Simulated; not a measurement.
# The cost of calculations on CH6FGeNS

CH6FGeNS (SMILES [CH3][Ge]([NH2])([F])[SH]) has 11 atoms, and is taken here as neutral and with spin multiplicity 1. A run at the CCSD(T)/def2-TZVPP level (267 basis functions) took 3.6 s, on one NVIDIA H100 GPU and 2 threads of an AMD EPYC 7R13 (Zen 3). Every run below took under a minute.

Neighbour distances include: Ge–S 2.21 Å, Ge–F 1.74 Å, Ge–N 1.81 Å, Ge–C 1.94 Å. Single points, computed with an electronic-structure code.

| Method | Basis | Energy (hartree) | Correlation energy (hartree) | HOMO–LUMO gap (eV) | Dipole (D) | Wall time | Hardware | Notes |
| --- | --- | --- | --- | --- | --- | --- | --- | --- |
| PBE-D4 | def2-TZVPP (267 functions) | −2671.00930 | – | 5.59 | 3.42 | 4.2 s | 2 threads, AMD EPYC 7R13 (Zen 3) | also forces |
| r²SCAN-D4 | def2-TZVPP (267 functions) | −2671.58068 | – | 6.27 | 3.53 | 7.5 s | 2 threads, AMD EPYC 7R13 (Zen 3) | also forces |
| B3LYP-D4 | def2-TZVPP (267 functions) | −2671.79010 | – | 7.28 | 3.54 | 9.5 s | 2 threads, AMD EPYC 7R13 (Zen 3) | also forces |
| PBE0-D4 | def2-TZVPP (267 functions) | −2671.10702 | – | 7.89 | – | 6.5 s | 2 threads, AMD EPYC 7R13 (Zen 3) |  |
| ωB97M-V | def2-TZVPP (267 functions) | −2671.49982 | – | 11.67 | 3.54 | 20 s | 2 threads, AMD EPYC 7R13 (Zen 3) | also forces |
| B2PLYP | def2-TZVPP (267 functions) | −2671.08063 | – | – | – | 12 s | 2 threads, AMD EPYC 7R13 (Zen 3) | 17 frozen orbitals |
| MP2 | def2-QZVPP (510 functions) | −2669.81882 | −1.40479 | – | – | 3.7 s | 1 × NVIDIA H100 + 2 threads, AMD EPYC 7R13 (Zen 3) | 17 frozen orbitals |
| CCSD(T) | def2-TZVPP (267 functions) | −2669.50191 | −1.15057 | – | – | 3.6 s | 1 × NVIDIA H100 + 2 threads, AMD EPYC 7R13 (Zen 3) | 17 frozen orbitals |

On like hardware and at like settings, r²SCAN-D4/def2-TZVPP took about 1.8 times as long as PBE-D4/def2-TZVPP, and ωB97M-V/def2-TZVPP about 4.6 times. No ratio to PBE-D4/def2-TZVPP is drawn for some of the others, since the runs differ in hardware or settings.

Neighbour distances at the start include: Ge–S 2.23 Å, Ge–F 1.76 Å, Ge–N 1.83 Å, Ge–C 1.96 Å. Geometry optimisation, run with an electronic-structure code. Settings: def2-TZVP (214 functions). PBE0-D4 took 18 s on one NVIDIA H100 GPU and 2 threads of an AMD EPYC 7R13 (Zen 3). Result: energy −2671.10340 hartree, dipole 3.61 D.

The CCSD(T)/def2-TZVPP run was launched with `dft run in.yaml --threads 2 --pin off --events-out ev --progress --plain --max-ram 22528MiB --backend cuda --devices 0, --max-vram 18GiB`.

Times are wall-clock times, each measured once on a shared host, where other jobs can slow it. Other jobs may have used the GPU too. The times of the program are those of a development build of December 2026. Unless noted, its times include a search for a lower state from other starts. The results hold for the settings shown, and need not be converged.
